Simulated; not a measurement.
# What PBE and PBE0 cost for C5H12O3Si

C5H12O3Si has 21 atoms, and is taken here as neutral and with spin multiplicity 3, which need not be its ground state. A run at the PBE0-D4/def2-TZVP level (357 basis functions) finished in 14 s, on one NVIDIA H100 GPU and 2 threads of an AMD EPYC 7R13 (Zen 3).

Neighbour distances include: Si–O 1.67 to 1.68 Å, Si–C 1.86 Å, C–O 1.41 to 1.42 Å, C–C 1.35 Å. Single points, run with an electronic-structure code. Settings: def2-TZVP (357 functions); unrestricted; no search from other starts. Each one ran with one NVIDIA H100 GPU and 2 threads of an AMD EPYC 7R13 (Zen 3).

| Method | Energy (hartree) | Wall time | Notes |
| --- | --- | --- | --- |
| PBE-D4 | −712.39487 | 14 s | started from an earlier run |
| r²SCAN-D4 | −712.80010 | 14 s | started from an earlier run |
| PBE0-D4 | −712.45399 | 14 s |  |

No ratio to PBE-D4 is drawn for r²SCAN-D4 or PBE0-D4, because of different settings or a start from an earlier run. A busy host probably lengthened the runs of PBE-D4, r²SCAN-D4 and PBE0-D4.

The PBE0-D4 run was launched with `dft run in.yaml --threads 2 --pin off --events-out ev --progress --plain --max-ram 32768MiB --backend cuda --devices 0, --max-vram 18GiB`.

Times are wall-clock times, each measured once on a host shared with other jobs, which makes it rough. Other jobs may have used the GPU too. The program was a development build of December 2026, and later builds may differ in speed. The results hold for the settings shown, and need not be converged.
